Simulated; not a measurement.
# What PBE and PBE0 cost for AuSi2

AuSi2 has 3 atoms, and is taken here with a charge of +1 and with spin multiplicity 3, which need not be its ground state. A run at the PBE0-D4/def2-TZVP level (114 basis functions) needed 1.8 s, on 4 threads of an Arm Neoverse V2.

Neighbour distances: Au–Si 2.40 Å, Si–Si 2.22 Å. Single points, computed with an electronic-structure code. Settings: def2-TZVP (114 functions); unrestricted; no search from other starts; core potential. Hardware for each run: 4 threads of an Arm Neoverse V2.

| Method | Energy (hartree) | Wall time | Notes |
| --- | --- | --- | --- |
| PBE-D4 | −714.18153 | 1.5 s | started from an earlier run |
| r²SCAN-D4 | −714.42518 | 3.9 s | started from an earlier run |
| PBE0-D4 | −714.17317 | 1.8 s |  |

No ratio to PBE-D4 is drawn for r²SCAN-D4 or PBE0-D4, because of different settings or a start from an earlier run.

The PBE0-D4 run was launched with `dft run in.yaml --threads 4 --pin off --events-out ev --progress --plain --max-ram 3916MiB`.

Each time is the wall time of a single run on a host shared with other jobs, which makes it rough. The program was a development build of December 2026, and later builds may differ in speed. Results belong to these settings; their convergence is not shown here.
